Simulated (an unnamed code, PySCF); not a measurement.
What PBE and RPA@PBE cost for Ir4

Ir4 has 4 atoms, and is taken here with a charge of −1 and with spin multiplicity 2. A run at the RPA@PBE/def2-TZVPD level (172 basis functions) needed 18 s in the unnamed code, on 4 threads of an Arm Neoverse V1, building on an earlier run.

Neighbour distances: Ir–Ir 2.47 to 2.63 Å. Single points, run with the unnamed code. Settings: def2-TZVPD (172 functions); unrestricted; no search from other starts; core potential; started from an earlier run. Each one ran with 4 threads of an Arm Neoverse V1.

Method      Energy (hartree)  Correlation energy (hartree)  Wall time  Notes
LDA         −416.86650        –                             10 s
PBE-D4      −417.62770        –                             21 s
r²SCAN-D4   −417.59675        –                             45 s
LC-ωPBE     −417.31938        –                             33 s
PBE0-D4     −417.32555        –                             29 s
r²SCAN0-D4  −417.27787        –                             62 s
B2PLYP      −416.66403        –                             2.9 min    no frozen orbitals
MP2         −415.47817        −1.73284                      30 s       no frozen orbitals
RPA@PBE     −416.00721        −2.50614                      18 s       no frozen orbitals

No ratio to PBE-D4 is drawn for the higher levels, because of a start from an earlier run. The highest filled level lies above zero in at least one run, where the extra charge is then held only by the finite basis. ⟨S²⟩ of the unrestricted determinant reaches 5.24, against 0.75 for a pure spin state.

Another geometry was used too. Neighbour distances: Ir–Ir 2.42 to 2.85 Å. Single points with forces, run with PySCF 2.14.0. Settings: Ir def2-SVP with ECP60 (128 functions); unrestricted; density fitting; started from an earlier run. Each run used 4 threads of an Arm Neoverse V2.

Method  Energy (hartree)
revPBE  −417.72133
HF      −413.67649
ωB97X   −417.25494

No ratio to revPBE is drawn for ωB97X, because of a start from an earlier run. The highest filled level lies above zero in at least one run, where the extra charge is then held only by the finite basis. ⟨S²⟩ of the unrestricted determinant reaches 4.73, against 0.75 for a pure spin state.

The RPA@PBE/def2-TZVPD run was launched with:
    dft run in.yaml --threads 4 --pin off --events-out ev --progress --plain --max-ram 3916MiB

Times are wall-clock times, each measured once on a host shared with other jobs, which makes it rough. The unnamed code was a development build of December 2026, and later builds may differ in speed. The results hold for the settings shown, and need not be converged.
